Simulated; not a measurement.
# What PBE and r²SCAN cost for Ru2PdB4

The system is a crystal of composition Ru2PdB4. A run at the r²SCAN level (7 atoms, 12×12×4 k mesh) took 31 s, on 1 thread of an Intel Xeon Platinum 8375C (Ice Lake).

Cell: 7 atoms, space group P3m1, edges of 2.894, 2.894 and 9.610 Å, angles of 90°, 90° and 120°, 9.96 Å³ per atom. Single points with forces and stress, computed with an electronic-structure code. Settings: no spin polarisation. Each one ran with 1 thread of an Intel Xeon Platinum 8375C (Ice Lake).

| Method | Basis | k mesh | Gap (eV) | Pressure (GPa) | Largest force (eV/Å) | Wall time |
| --- | --- | --- | --- | --- | --- | --- |
| PBE | PAW, 420 eV | 12×12×2 | none | −0.1 | 0.089 | 7.9 s |
| r²SCAN | PAW, 500 eV | 12×12×4 | none | −3.3 | 0.245 | 31 s |

No cost ratio is given, since the runs differ in settings.

The r²SCAN run was launched with `dft run input.yaml --threads 1 --pin off --max-ram 2560MiB --backend cpu --events-out ev --progress --plain --runs-dir out`.

Times are wall-clock times, each measured once on a shared host, where other jobs can slow it. The program was a development build of December 2026, and later builds may differ in speed. The results hold for the settings shown, and need not be converged.
